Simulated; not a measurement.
# How long does CAM-B3LYP take for AlBH4O2F2?

AlBH4O2F2 has 10 atoms, and is taken here as neutral and with spin multiplicity 1. A geometry optimisation at the CAM-B3LYP/def2-SVP level (108 basis functions) took 33 s, on 4 threads of an Arm Neoverse V2. Every run below took under a minute.

Neighbour distances at the start include: Al–O 1.73 Å, B–F 1.32 to 1.34 Å, B–O 1.38 Å, Al–H 1.58 Å. No bond of normal length joins BHOF2 and AlH3O, which come within 2.22 Å. Geometry optimisation, computed with an electronic-structure code. Settings: def2-SVP (108 functions). CAM-B3LYP took 33 s on 4 threads of an Arm Neoverse V2. Result: energy −619.61205 hartree, dipole 2.17 D.

Neighbour distances at the start include: Al–O 1.76 Å, B–F 1.33 to 1.38 Å, B–O 1.34 Å, Al–H 1.59 to 1.60 Å. No bond of normal length joins BHOF2 and AlH3O, which come within 2.13 Å. Geometry optimisation, run with an electronic-structure code. Settings: def2-SVP (108 functions). PBE-D4 took 22 s on 4 threads of an Arm Neoverse V2. Result: energy −619.17938 hartree, dipole 1.46 D.

The CAM-B3LYP run was launched with `dft run input.yaml --threads 4 --pin off --max-ram 5120MiB --backend cpu --events-out ev --progress --plain --runs-dir out`.

Each time is the wall time of a single run on a host shared with other jobs, which makes it rough. The times of the program are those of a development build of December 2026. Unless noted, its times include a search for a lower state from other starts. Results belong to these settings; their convergence is not shown here.
